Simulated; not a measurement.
How long does CCSD(T) take for C4H7BO3?

C4H7BO3 (SMILES C[B-]1(O)OC=CC=[O+]1) has 15 atoms, and is taken here as neutral and with spin multiplicity 1. A run at the CCSD(T)/def2-SVP level (147 basis functions) finished in 24 s, on 4 threads of an Intel Xeon Platinum 8488C (Sapphire Rapids). Every run below took under a minute.

Neighbour distances include: C–O 1.27 Å, B–O 1.41 to 1.56 Å, C–C 1.38 Å, B–C 1.59 Å. Single points, computed with an electronic-structure code. Each one ran with 4 threads of an Intel Xeon Platinum 8488C (Sapphire Rapids).

Method     Basis                       Energy (hartree)  Correlation energy (hartree)  HOMO–LUMO gap (eV)  Dipole (D)  Wall time  Notes
LDA        def2-TZVPP (346 functions)  −404.10466        –                             3.22                –           1.8 s
BLYP-D4    def2-TZVPP (346 functions)  −407.33465        –                             3.28                –           2.7 s
B97M-V     def2-TZVPP (346 functions)  −407.37689        –                             3.75                –           9.5 s
r²SCAN-D4  def2-TZVPP (346 functions)  −407.21164        –                             3.63                2.59        5.5 s      also forces
HSE06-D4   def2-TZVPP (346 functions)  −406.94766        –                             4.57                –           4.6 s
PBE0-D4    def2-TZVPP (346 functions)  −406.96903        –                             5.35                –           4.7 s
ωB97X-V    def2-TZVPP (346 functions)  −407.29491        –                             9.79                –           11 s
B2PLYP     def2-TZVPP (346 functions)  −407.11366        –                             –                   –           9.5 s      8 frozen orbitals
MP2        def2-TZVPP (346 functions)  −406.52959        −1.44901                      –                   –           8.0 s      8 frozen orbitals
RPA@PBE    def2-TZVPP (346 functions)  −407.27314        −2.28701                      –                   –           9.5 s      8 frozen orbitals
CCSD(T)    def2-SVP (147 functions)    −405.86132        −1.25256                      –                   –           24 s       8 frozen orbitals

With matching settings and hardware, B2PLYP/def2-TZVPP took about 5.3 times as long as LDA/def2-TZVPP, MP2/def2-TZVPP about 4.5 times and RPA@PBE/def2-TZVPP about 5.3 times. No ratio to LDA/def2-TZVPP is drawn for r²SCAN-D4/def2-TZVPP or CCSD(T)/def2-SVP, since the runs differ in settings.

The CCSD(T)/def2-SVP run was launched with:
    dft run in.yaml --threads 4 --pin off --events-out ev --progress --plain --max-ram 11315MiB

Each time is the wall time of a single run on a host shared with other jobs, which makes it rough. The program was a development build of December 2026, and later builds may differ in speed. Unless noted, its times include a search for a lower state from other starts. Results belong to these settings; their convergence is not shown here.
